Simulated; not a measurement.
# What LDA and CCSD(T) cost for CH3NO2Si

CH3NO2Si has 8 atoms, and is taken here as neutral and with spin multiplicity 1. A run at the CCSD(T)/def2-TZVPP level (208 basis functions) needed 45 s, on 2 threads of an Intel Xeon Platinum 8581C (Emerald Rapids).

Neighbour distances include: Si–O 1.73 Å, Si–N 1.74 Å, Si–C 2.04 Å, C–O 1.32 to 1.35 Å. Single points, computed with an electronic-structure code. Each run used 2 threads of an Intel Xeon Platinum 8581C (Emerald Rapids).

| Method | Basis | Energy (hartree) | Correlation energy (hartree) | HOMO–LUMO gap (eV) | Dipole (D) | Wall time | Notes |
| --- | --- | --- | --- | --- | --- | --- | --- |
| LDA | def2-TZVPP (208 functions) | −531.73165 | – | 5.17 | – | 0.85 s |  |
| revPBE-D4 | def2-TZVPP (208 functions) | −534.62849 | – | 5.29 | – | 1.2 s |  |
| B97M-V | def2-TZVPP (208 functions) | −534.61749 | – | 5.84 | – | 3.9 s |  |
| r²SCAN-D4 | def2-TZVPP (208 functions) | −534.59858 | – | 5.98 | 0.54 | 2.6 s | also forces |
| HSE06-D4 | def2-TZVPP (208 functions) | −534.34396 | – | 6.76 | – | 2.1 s |  |
| PBE0-D4 | def2-TZVPP (208 functions) | −534.36182 | – | 7.55 | – | 1.8 s |  |
| ωB97X-V | def2-TZVPP (208 functions) | −534.61974 | – | 12.00 | – | 4.2 s |  |
| B2PLYP | def2-TZVPP (208 functions) | −534.45685 | – | – | – | 3.3 s | 9 frozen orbitals |
| MP2 | def2-QZVPP (388 functions) | −533.89192 | −1.00057 | – | – | 12 s | 9 frozen orbitals |
| RPA@PBE | def2-TZVPP (208 functions) | −534.25443 | −1.45043 | – | – | 3.6 s | 9 frozen orbitals |
| CCSD(T) | def2-TZVPP (208 functions) | −533.85532 | −0.98453 | – | – | 45 s | 9 frozen orbitals |

On like hardware and at like settings, B2PLYP/def2-TZVPP took about 2.8 times as long as revPBE-D4/def2-TZVPP, RPA@PBE/def2-TZVPP about 3.0 times and CCSD(T)/def2-TZVPP about 37 times. No ratio to revPBE-D4/def2-TZVPP is drawn for r²SCAN-D4/def2-TZVPP or MP2/def2-QZVPP, since the runs differ in settings.

The CCSD(T)/def2-TZVPP run was launched with `dft run in.yaml --threads 2 --pin off --events-out ev --progress --plain --max-ram 4352MiB`.

Times are wall-clock times, each measured once on a shared host, where other jobs can slow it. The times of the program are those of a development build of December 2026. Unless noted, its times include a search for a lower state from other starts. The results hold for the settings shown, and need not be converged.
